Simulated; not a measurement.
# NaAl32N32: results and run times by method

The system is a supercell of composition NaAl32N32. A run at the HSE06 level (65 atoms, 1×1×1 shifted k mesh) finished in 4.4 min, on 8 threads of an Intel Xeon Platinum 8259CL (Cascade Lake). Every run below took under five minutes.

Cell: 65 atoms, edges of 8.755 Å, angles of 90°, 10.33 Å³ per atom. Single point with forces, populations, fields on a grid and analysis of states, computed with an electronic-structure code. Settings: plane waves to 420 eV with PAW; a 1×1×1 shifted k mesh; spin-polarised; symmetry off. HSE06 took 4.4 min on 8 threads of an Intel Xeon Platinum 8259CL (Cascade Lake). Result: gap 0.54 eV, largest force 0.060 eV/Å, net moment 1.00 μB.

At one k point in this cell, the results of HSE06 may be off.

Starting cell: 65 atoms, edges of 8.755 Å, angles of 90°, 10.33 Å³ per atom. Its atoms' positions may differ from those above. Relaxation of the atoms, computed with an electronic-structure code. Further output: populations and fields on a grid. Settings: plane waves to 420 eV with PAW; a 1×1×1 shifted k mesh; spin-polarised; symmetry off. PBEsol took 4.0 min on 8 threads of an Intel Xeon Platinum 8259CL (Cascade Lake). Result: gap 0.18 eV, net moment 1.00 μB.

The HSE06 run was launched with `dft run in.yaml --threads 8 --pin off --max-ram 13300MiB --runs-dir r --events-out ev --progress --plain`.

Each time is the wall time of a single run on a host shared with other jobs, which makes it rough. The program was a development build of December 2026, and later builds may differ in speed. With spin, its times can include a search for a lower state. Gaps lie between the cell's highest filled and lowest empty level on the k mesh. The 1×1×1 mesh is coarse, and a denser one would cost more. Some runs may not have reached the lowest state. Results belong to these settings; their convergence is not shown here.
